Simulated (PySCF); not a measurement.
# The cost of calculations on C5H9NO

C5H9NO (SMILES CC1CNC(=O)C1) has 16 atoms, and is taken here as neutral and with spin multiplicity 1. A TDDFT calculation at the B3LYP/def2-SVPD level (215 basis functions) finished in 30 s in PySCF, on 1 thread of an Arm Neoverse V1.

Neighbour distances include: C–O 1.19 Å, C–N 1.37 to 1.45 Å, C–C 1.50 to 1.57 Å, N–H 1.02 Å. TDDFT calculation with polarisability, computed with PySCF 2.14.0 (with in-house routines). Settings: def2-SVPD (215 functions); density fitting. B3LYP (5 singlets and 2 triplets) took 30 s on 1 thread of an Arm Neoverse V1. Result: lowest singlet excitation 5.63 eV, HOMO–LUMO gap 7.08 eV.

The geometry is the same as above. NMR calculation with field gradients, run with PySCF 2.14.0 (with in-house routines). Settings: pcSseg-1 (164 functions); density fitting. PBE0 took 20 s on 1 thread of an Arm Neoverse V1. Result: mean C shielding 118.5 ppm, mean H shielding 28.88 ppm, HOMO–LUMO gap 7.87 eV.

Times are wall-clock times, each measured once on a shared host, where other jobs can slow it. Results belong to these settings; their convergence is not shown here.
